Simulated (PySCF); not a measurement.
# C4H3O: results and run times by method

C4H3O (SMILES [c-]1ccoc1) has 8 atoms, and is taken here with a charge of −1 and with spin multiplicity 1. A run at the PBE0-D3(BJ)/ma-def2-TZVP level (193 basis functions) took 6.9 s in PySCF, on 1 thread of an Arm Neoverse V2. Every run below took under a minute.

Neighbour distances: C–O 1.35 to 1.40 Å, C–C 1.37 to 1.46 Å, C–H 1.09 to 1.10 Å. Single points, computed with PySCF 2.14.0 (with in-house routines). Settings: density fitting.

| Method | Basis | Energy (hartree) | HOMO–LUMO gap (eV) | Wall time | Hardware |
| --- | --- | --- | --- | --- | --- |
| OPBE | ma-def2-TZVP (193 functions) | −229.36513 | 1.66 | 14 s | 1 thread, Arm Neoverse V2 |
| HF | 6-31+G* (96 functions) | −227.97756 | 8.23 | 0.53 s | 1 thread, Arm Neoverse V1 |
| LC-ωPBE | ma-def2-TZVP (193 functions) | −229.30314 | 7.03 | 14 s | 1 thread, Arm Neoverse V2 |
| PBE0-D3(BJ) | ma-def2-TZVP (193 functions) | −229.20554 | 3.45 | 6.9 s | 1 thread, Arm Neoverse V2 |

With matching settings and hardware, PBE0-D3(BJ)/ma-def2-TZVP took about 0.48 times as long as OPBE/ma-def2-TZVP. A ratio under one can come from fewer iterations or a quieter host. The highest filled level lies above zero in at least one run, where the extra charge is then held only by the finite basis.

Times are wall-clock times, each measured once on a shared host, where other jobs can slow it. The results hold for the settings shown, and need not be converged.
